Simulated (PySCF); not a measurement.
# What BP86 and CAM-B3LYP cost for C2H6O2Tl

C2H6O2Tl has 11 atoms, and is taken here with a charge of −1 and with spin multiplicity 1. A run at the CAM-B3LYP level (112 basis functions) took 8.0 s in PySCF, on 2 threads of an Arm Neoverse V1, building on an earlier run.

Neighbour distances: Tl–O 2.28 Å, C–O 1.36 Å, C–H 1.12 to 1.13 Å. Single points with forces, computed with PySCF 2.14.0. Settings: Tl def2-SVP with ECP60, O def2-SVP, C def2-SVP, H def2-SVP (112 functions); density fitting; started from an earlier run. Each one ran with 2 threads of an Arm Neoverse V1.

| Method | Energy (hartree) | HOMO–LUMO gap (eV) | Wall time |
| --- | --- | --- | --- |
| BP86 | −402.80042 | 2.92 | 6.8 s |
| r²SCAN | −402.59634 | 3.33 | 10 s |
| CAM-B3LYP | −402.50693 | 6.92 | 8.0 s |
| ωB97X | −402.61514 | 8.70 | 8.1 s |

No ratio to BP86 is drawn for r²SCAN, CAM-B3LYP or ωB97X, because of a start from an earlier run. The highest filled level lies above zero in at least one run, where the extra charge is then held only by the finite basis.

The CAM-B3LYP run was launched with `OMP_NUM_THREADS=2 python run.py`.

Times are wall-clock times, each measured once on a shared host, where other jobs can slow it. The results hold for the settings shown, and need not be converged.
